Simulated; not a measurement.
# Timings for C2H8Si: PBE, CCSD(T) and more

C2H8Si has 11 atoms, and is taken here as neutral and with spin multiplicity 1. A run at the CCSD(T)/def2-TZVPP level (216 basis functions) took 64 s, on 2 threads of an Arm Neoverse V2.

Neighbour distances: Si–C 1.90 Å, Si–H 1.53 Å, C–H 1.09 to 1.11 Å. No bond of normal length joins CH4Si and CH4, which come within 2.25 Å. Single points, computed with an electronic-structure code. Each one ran with 2 threads of an Arm Neoverse V2.

| Method | Basis | Energy (hartree) | Correlation energy (hartree) | HOMO–LUMO gap (eV) | Wall time | Notes |
| --- | --- | --- | --- | --- | --- | --- |
| BLYP-D4 | def2-TZVPP (216 functions) | −370.44974 | – | – | 2.0 s |  |
| PBE-D4 | def2-TZVPP (216 functions) | −370.22183 | – | – | 2.0 s |  |
| B97M-V | def2-TZVPP (216 functions) | −370.42103 | – | – | 9.0 s |  |
| r²SCAN-D4 | def2-TZVPP (216 functions) | −370.40659 | – | – | 3.6 s |  |
| HF | STO-3G (27 functions) | −364.98495 | – | – | 0.10 s |  |
| B3LYP-D4 | def2-TZVPP (216 functions) | −370.53674 | – | – | 2.4 s |  |
| PBE0-D4 | def2-TZVPP (216 functions) | −370.26649 | – | 4.15 | 2.5 s |  |
| ωB97M-V | def2-TZVPP (216 functions) | −370.40646 | – | – | 9.0 s |  |
| PBE-QIDH | def2-TZVPP (216 functions) | −370.16297 | – | – | 6.5 s | 7 frozen orbitals |
| MP2 | def2-QZVPP (424 functions) | −369.83336 | −0.52322 | – | 23 s | 7 frozen orbitals |
| RPA@PBE | def2-TZVPP (216 functions) | −370.16217 | −0.89952 | – | 5.5 s | 7 frozen orbitals |
| CCSD(T) | def2-TZVPP (216 functions) | −369.86268 | −0.56540 | – | 64 s | 7 frozen orbitals |

On like hardware and at like settings, PBE-QIDH/def2-TZVPP took about 3.2 times as long as PBE-D4/def2-TZVPP, RPA@PBE/def2-TZVPP about 2.7 times and CCSD(T)/def2-TZVPP about 31 times. No ratio to PBE-D4/def2-TZVPP is drawn for MP2/def2-QZVPP, since the runs differ in settings.

The CCSD(T)/def2-TZVPP run was launched with `dft run in.yaml --threads 2 --pin off --events-out ev --progress --plain --max-ram 4352MiB`.

Each time is the wall time of a single run on a host shared with other jobs, which makes it rough. The times of the program are those of a development build of December 2026. Unless noted, its times include a search for a lower state from other starts. Results belong to these settings; their convergence is not shown here.
